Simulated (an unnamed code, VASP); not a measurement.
Timings for CaPb: PBE, HSE06 and more

The system is a crystal of composition CaPb. A run at the HSE06 level (2 atoms, 4×4×4 k mesh) took 18 s in the unnamed code, on 2 threads of an Intel Xeon Platinum 8259CL (Cascade Lake).

Cell: 2 atoms, space group P4/mmm, edges of 3.567, 3.567 and 4.628 Å, angles of 90°, 29.43 Å³ per atom. Single points with forces and stress, run with the unnamed code. Settings: no spin polarisation.

Method  Basis        k mesh   Gap (eV)  Pressure (GPa)  Wall time  Hardware                                              Notes
LDA     PAW, 420 eV  12×12×8  none      −2.9            48 s       1 thread, Arm Neoverse V1                             also analysis of states
PBE     PAW, 420 eV  6×6×4    none      1.2             1.6 s      1 thread, Arm Neoverse V1
r²SCAN  PAW, 500 eV  8×8×6    none      −0.2            8.4 s      2 threads, Arm Neoverse V2                            also bands on a path and band characters
HSE06   PAW, 420 eV  4×4×4    none      0.6             18 s       2 threads, Intel Xeon Platinum 8259CL (Cascade Lake)  also DOS
PBE0    PAW, 420 eV  4×4×4    none      0.5             20 s       2 threads, Intel Xeon Platinum 8259CL (Cascade Lake)  also DOS

No ratio to PBE is drawn for r²SCAN, HSE06 or PBE0, since the runs differ in hardware and settings.

The starting cell is the same as above. Relaxations of cell and atoms, run with VASP 6.6.1. Settings: no spin polarisation. Each run used 1 MPI rank on an AMD EPYC (Zen 5).

Method  Basis                      k mesh    Relaxed volume (Å³/atom)  Gap (eV)
LDA     PAW (Ca_sv, Pb_d), 500 eV  12×12×10  27.30                     none
r²SCAN  PAW (Ca_sv, Pb_d), 550 eV  16×16×12  29.52                     none

r²SCAN includes a first relaxation with PBE.

The HSE06 run was launched with:
    dft run input.yaml --threads 2 --pin off --max-ram 5632MiB --backend cpu --events-out ev --progress --plain --runs-dir out

Times are wall-clock times, each measured once on a host shared with other jobs, which makes it rough. The times of the unnamed code are those of a development build of December 2026. Results belong to these settings; their convergence is not shown here.
